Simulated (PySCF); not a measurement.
The cost of calculations on C6H9N

C6H9N (SMILES C=CCC=NC=C) has 16 atoms, and is taken here as neutral and with spin multiplicity 1. An NMR calculation at the PBE0/pcSseg-1 level (164 basis functions) finished in 15 s in PySCF, on 1 thread of an Arm Neoverse V2. Every run below took under a minute.

Neighbour distances: C–N 1.26 to 1.38 Å, C–C 1.32 to 1.50 Å, C–H 1.08 to 1.10 Å. NMR calculations with field gradients, computed with PySCF 2.14.0 (with in-house routines). Settings: density fitting. Each run used 1 thread of an Arm Neoverse V2.

Method     Basis                     Mean C shielding (ppm)  Mean H shielding (ppm)  HOMO–LUMO gap (eV)  Wall time
CAM-B3LYP  cc-pVDZ (143 functions)   77.2                    26.47                   8.41                18 s
PBE0       pcSseg-1 (164 functions)  59.7                    26.25                   5.97                15 s

No ratio is drawn from the two times, since the runs differ in settings.

Times are wall-clock times, each measured once on a shared host, where other jobs can slow it. The results hold for the settings shown, and need not be converged.
